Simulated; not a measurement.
# How long does r²SCAN take for GeSeSO?

GeSeSO has 4 atoms, and is taken here as neutral and with spin multiplicity 1. A run at the r²SCAN-D4/def2-SVP level (96 basis functions) took 2.3 s, on 2 threads of an Intel Xeon at 2.7 GHz. Every run below took under ten seconds.

Neighbour distances: Ge–Se 2.99 Å, Se–S 2.04 Å, Ge–O 1.58 Å. Single points, run with an electronic-structure code. Each run used 2 threads of an Intel Xeon at 2.7 GHz.
- r²SCAN-D4 (def2-SVP, 96 functions; no search from other starts): 2.3 s; energy −4951.11870 hartree
- HF (STO-3G, 50 functions): 1.7 s; energy −4892.22208 hartree

No cost ratio is given, since the runs differ in settings.

The r²SCAN-D4/def2-SVP run was launched with `dft run input.yaml --threads 2 --pin off --max-ram 4350MiB --events-out events.jsonl --progress --plain --runs-dir runs`.

Each time is the wall time of a single run on a host shared with other jobs, which makes it rough. The times of the program are those of a development build of December 2026. Unless noted, its times include a search for a lower state from other starts. Results belong to these settings; their convergence is not shown here.
